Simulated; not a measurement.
# How long does HSE06 take for Y32N31Br?

The system is a supercell of composition Y32N31Br with a charge of +2 per cell. A run at the HSE06 level (64 atoms, 1×1×1 shifted k mesh) needed 16 s, on one NVIDIA GB200 GPU and 8 threads of an Arm Neoverse V2. Every run below took under a minute.

Cell: 64 atoms, edges of 9.713 Å, angles of 90°, 14.32 Å³ per atom. Single point with forces, populations and analysis of states, computed with an electronic-structure code. Settings: plane waves to 420 eV with PAW; a 1×1×1 shifted k mesh; no spin polarisation; symmetry off. HSE06 took 16 s on one NVIDIA GB200 GPU and 8 threads of an Arm Neoverse V2. Result: gap 2.49 eV, largest force 0.198 eV/Å.

Starting cell: 64 atoms, edges of 9.713 Å, angles of 90°, 14.32 Å³ per atom. Its atoms' positions may differ from those above. Relaxation of the atoms, computed with an electronic-structure code. Further output: populations. Settings: plane waves to 420 eV with PAW; a 1×1×1 shifted k mesh; no spin polarisation; symmetry off. PBEsol took 4.4 s on one NVIDIA GB200 GPU and 8 threads of an Arm Neoverse V2. Result: gap 1.44 eV.

The HSE06 run was launched with `dft run in.yaml --threads 8 --pin off --max-ram 118750MiB --runs-dir r --events-out ev --progress --plain --backend cuda --devices 0, --max-vram 170GiB`.

Each time is the wall time of a single run on a host shared with other jobs, which makes it rough. Other jobs may have used the GPU too. The times of the program are those of a development build of December 2026. Gaps lie between the cell's highest filled and lowest empty level on the k mesh. The results hold for the settings shown, and need not be converged.
